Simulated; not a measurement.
# GaAlHS at 13 levels of theory: results, times and hardware

GaAlHS has 4 atoms, and is taken here as neutral and with spin multiplicity 4, which need not be its ground state. A run at the CCSDT(Q)/cc-pVDZ level (68 basis functions) finished in 3.6 min, on 1 thread of an Arm Neoverse N1.

Neighbour distances: Ga–Al 2.33 Å, Al–S 2.19 Å, S–H 1.35 Å. Single points, computed with an electronic-structure code. Each run used 1 thread of an Arm Neoverse N1.

| Method | Basis | Energy (hartree) | Correlation energy (hartree) | Dipole (D) | Wall time | Notes |
| --- | --- | --- | --- | --- | --- | --- |
| LDA | cc-pVDZ (68 functions) | −2560.54307 | – | – | 3.3 s | unrestricted |
| PBE | cc-pVDZ (68 functions) | −2565.40927 | – | – | 4.7 s | unrestricted |
| r²SCAN | cc-pVDZ (68 functions) | −2565.94483 | – | 0.95 | 16 s | unrestricted; also forces |
| HF | cc-pVDZ (68 functions) | −2563.23771 | – | – | 8.0 s | unrestricted |
| B3LYP | cc-pVDZ (68 functions) | −2566.08694 | – | – | 7.5 s | unrestricted |
| PBE0 | cc-pVDZ (68 functions) | −2565.50389 | – | 0.94 | 9.0 s | unrestricted; also forces |
| ωB97M-V | cc-pVDZ (68 functions) | −2565.85496 | – | 0.89 | 43 s | unrestricted; also forces |
| B2PLYP | cc-pVDZ (68 functions) | −2565.32406 | – | – | 9.5 s | 24 frozen orbitals; unrestricted |
| MP2 | cc-pVDZ (68 functions) | −2563.44814 | −0.21042 | – | 19 s | 24 frozen orbitals; unrestricted; also forces |
| RPA@PBE | cc-pVDZ (68 functions) | −2563.59960 | −0.39977 | – | 8.0 s | 24 frozen orbitals; unrestricted |
| SC-NEVPT2(7,6) | STO-3G (37 functions) | −2533.85235 | – | – | 21 s | frozen core; restricted open-shell |
| CCSD(T) | cc-pVDZ (68 functions) | −2563.49116 | −0.25344 | – | 36 s | 24 frozen orbitals; unrestricted; also forces |
| CCSDT(Q) | cc-pVDZ (68 functions) | −2563.49352 | −0.25580 | – | 3.6 min | 24 frozen orbitals; unrestricted |

No ratio to PBE/cc-pVDZ is drawn for the higher levels, because of different settings or searches for a lower state. CCSDT(Q)/cc-pVDZ lies 2.36 millihartree below CCSD(T)/cc-pVDZ.

The CCSDT(Q)/cc-pVDZ run was launched with `dft run in.yaml --threads 1 --pin off --events-out ev --progress --plain --max-ram 2393MiB`.

Each time is the wall time of a single run on a shared host, where other jobs can slow it. The times of the program are those of a development build of December 2026. Unless noted, its times include a search for a lower state from other starts. Results belong to these settings; their convergence is not shown here.
